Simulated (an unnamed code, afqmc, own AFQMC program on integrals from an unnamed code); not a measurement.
SiNH4: results and run times by method

SiNH4 has 6 atoms, and is taken here as neutral and with spin multiplicity 4, which need not be its ground state. A run at the CCSDT(Q)/cc-pVDZ level (52 basis functions) needed 46 s in the unnamed code, on 1 thread of an Arm Neoverse V2.

Neighbour distances: Si–H 1.48 to 1.58 Å. No bond of normal length joins SiH4 and N, which come within 1.29 Å. The geometry need not be a minimum. Single points, run with the unnamed code. Each run used 1 thread of an Arm Neoverse V2.

Method         Basis                   Energy (hartree)  Correlation energy (hartree)  Dipole (D)  Wall time  Notes
PBE            cc-pVDZ (52 functions)  −346.20960        –                             –           1.0 s      unrestricted
r²SCAN         cc-pVDZ (52 functions)  −346.38481        –                             0.46        3.1 s      unrestricted; also forces
HF             cc-pVDZ (52 functions)  −345.57151        –                             –           0.33 s     unrestricted
B3LYP          cc-pVDZ (52 functions)  −346.46356        –                             –           1.4 s      unrestricted
BHLYP          cc-pVDZ (52 functions)  −346.41365        –                             –           1.4 s      unrestricted
ωB97M-V        cc-pVDZ (52 functions)  −346.37604        –                             0.35        6.5 s      unrestricted; also forces
B2PLYP         cc-pVDZ (52 functions)  −346.25115        –                             –           1.5 s      6 frozen orbitals; unrestricted
MP2            cc-pVDZ (52 functions)  −345.77526        −0.21423                      –           0.45 s     6 frozen orbitals; restricted open-shell
RPA@PBE        cc-pVDZ (52 functions)  −345.97555        −0.43072                      –           1.3 s      6 frozen orbitals; unrestricted
MRCISD+Q(5,5)  cc-pVDZ (52 functions)  −345.82798        –                             –           1.9 s      frozen core; restricted open-shell
CCSD(T)        cc-pVDZ (52 functions)  −345.82848        −0.25698                      –           4.9 s      6 frozen orbitals; unrestricted; also forces
CCSDT(Q)       cc-pVDZ (52 functions)  −345.82977        −0.25827                      –           46 s       6 frozen orbitals; unrestricted
CCSDTQ         STO-3G (18 functions)   −341.63815        −0.07758                      –           57 s       6 frozen orbitals; unrestricted

No ratio to PBE/cc-pVDZ is drawn for the higher levels, because of different settings or searches for a lower state. CCSDT(Q)/cc-pVDZ lies 1.29 millihartree below CCSD(T)/cc-pVDZ.

The geometry is the same as above. Single point, run with afqmc (an in-house AFQMC program). Settings: cc-pVTZ (120 functions); unrestricted; 13 correlated electrons; integrals made beforehand. AFQMC/HF (phaseless, with the HF trial state; statistical error 1.24 millihartree) result: energy −345.91526 hartree.

The CCSDT(Q)/cc-pVDZ run was launched with:
    dft run in.yaml --threads 1 --pin off --events-out ev --progress --plain --max-ram 2393MiB

Times are wall-clock times, each measured once on a shared host, where other jobs can slow it. The times of the unnamed code are those of a development build of December 2026. Unless noted, its times include a search for a lower state from other starts. The results hold for the settings shown, and need not be converged.
